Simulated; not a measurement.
# CH5GaMgSe: results and run times by method

CH5GaMgSe (SMILES [CH3][Ga+][MgH-][SeH]) has 9 atoms, and is taken here as neutral and with spin multiplicity 1. A run at the r²SCAN-D4/def2-SVP level (121 basis functions) took 2.5 s, on 2 threads of an Arm Neoverse V2. Every run below took under ten seconds.

Neighbour distances include: Mg–Se 2.49 Å, Mg–Ga 2.79 Å, Ga–C 2.10 Å, Se–H 1.42 Å. Single points, computed with an electronic-structure code. Each one ran with 2 threads of an Arm Neoverse V2.

| Method | Basis | Energy (hartree) | Wall time | Notes |
| --- | --- | --- | --- | --- |
| r²SCAN-D4 | def2-SVP (121 functions) | −4566.90209 | 2.5 s | no search from other starts |
| HF | STO-3G (55 functions) | −4511.84051 | 1.3 s |  |

No ratio is drawn from the two times, since the runs differ in settings.

The r²SCAN-D4/def2-SVP run was launched with `dft run input.yaml --threads 2 --pin off --max-ram 4350MiB --events-out events.jsonl --progress --plain --runs-dir runs`.

Each time is the wall time of a single run on a host shared with other jobs, which makes it rough. The times of the program are those of a development build of December 2026. Unless noted, its times include a search for a lower state from other starts. Results belong to these settings; their convergence is not shown here.
